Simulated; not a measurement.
# Timings for FeSb2: PBE, r²SCAN and more

The system is a crystal of composition FeSb2. A run at the r²SCAN level (6 atoms, 8×8×8 k mesh) finished in 7.9 min, on 1 thread of an Arm Neoverse N1.

Cell: 6 atoms, space group I4/mcm, edges of 5.411 Å, angles of 106.1°, 106.1° and 116.5°, 20.10 Å³ per atom. Single points with forces and stress, run with an electronic-structure code. Settings: spin-polarised.
- LDA (plane waves to 420 eV with PAW; 6×6×6 mesh; also fields on a grid): 17 s on 2 threads of an Intel Xeon Platinum 8559C (Emerald Rapids); no gap, pressure −7.4 GPa, largest force 0.060 eV/Å, net moment 3.71 μB
- PBE (plane waves to 420 eV with PAW; 6×6×6 mesh): 17 s on 2 threads of an Arm Neoverse V2; no gap, pressure 0.8 GPa, largest force 0.135 eV/Å, net moment 4.26 μB
- r²SCAN (plane waves to 500 eV with PAW; 8×8×8 mesh; also populations and fields on a grid): 7.9 min on 1 thread of an Arm Neoverse N1; no gap, pressure 1.9 GPa, largest force 0.399 eV/Å, net moment 5.01 μB

No ratio to PBE is drawn for r²SCAN, since the runs differ in hardware and settings.

The r²SCAN run was launched with `dft run input.yaml --threads 1 --pin off --max-ram 2560MiB --backend cpu --events-out ev --progress --plain --runs-dir out`.

Each time is the wall time of a single run on a host shared with other jobs, which makes it rough. The program was a development build of December 2026, and later builds may differ in speed. With spin, its times can include a search for a lower state. Some runs may not have reached the lowest state. Results belong to these settings; their convergence is not shown here.
